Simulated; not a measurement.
# Timings for AsTe4: PBE, PBE0 and more

AsTe4 has 5 atoms, and is taken here as neutral and with spin multiplicity 2. A run at the PBE0-D4/def2-TZVP level (248 basis functions) finished in 27 s, on 4 threads of an Arm Neoverse V2.

Neighbour distances: Te–Te 2.76 to 2.82 Å, As–Te 2.65 to 2.70 Å. Single points, computed with an electronic-structure code. Settings: def2-TZVP (248 functions); unrestricted; no search from other starts; core potential. Each one ran with 4 threads of an Arm Neoverse V2.

| Method | Energy (hartree) | Wall time | Notes |
| --- | --- | --- | --- |
| PBE-D4 | −3307.76425 | 9.5 s | started from an earlier run |
| r²SCAN-D4 | −3308.50580 | 27 s | started from an earlier run |
| PBE0-D4 | −3307.87600 | 27 s |  |

No ratio to PBE-D4 is drawn for r²SCAN-D4 or PBE0-D4, because of different settings or a start from an earlier run.

The PBE0-D4 run was launched with `dft run in.yaml --threads 4 --pin off --events-out ev --progress --plain --max-ram 4787MiB`.

Times are wall-clock times, each measured once on a host shared with other jobs, which makes it rough. The times of the program are those of a development build of December 2026. Results belong to these settings; their convergence is not shown here.
